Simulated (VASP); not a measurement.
# BeIr3 at 2 levels of theory: results, times and hardware

The system is a crystal of composition BeIr3. A run at the r²SCAN+SOC level (8 atoms, 4×7×7 k mesh) finished in 52 min in VASP, with 1 MPI rank on an Intel Xeon (Emerald Rapids).

Starting cell: 4 atoms, space group Pm-3m, edges of 3.778 Å, angles of 90°, 13.48 Å³ per atom. Relaxation of cell and atoms, run with VASP 6.6.1. Settings: plane waves to 600 eV with PAW (Be, Ir); a 12×12×12 k mesh; no spin polarisation. PBE took 2.0 min with 1 MPI rank on an Intel Xeon 6975P-C (Granite Rapids). Result: relaxed volume 13.50 Å³/atom, no gap.

A busy host probably lengthened the run of PBE.

Another cell: 8 atoms, space group Pm-3m, edges of 7.397, 3.698 and 3.698 Å, angles of 90°, 12.65 Å³ per atom. Single point with populations, run with VASP 6.6.1. Settings: plane waves to 660 eV with PAW (Be, Ir); a 4×7×7 k mesh; noncollinear spin. r²SCAN+SOC took 52 min with 1 MPI rank on an Intel Xeon (Emerald Rapids). Result: pressure 18.4 GPa.

The time of r²SCAN+SOC includes a first step with PBE, which took 14 min.

Each step of the r²SCAN+SOC run was launched with `mpirun -np 1 vasp_ncl > vasp.out`.

Each time is the wall time of a single run on a shared host, where other jobs can slow it. Results belong to these settings; their convergence is not shown here.
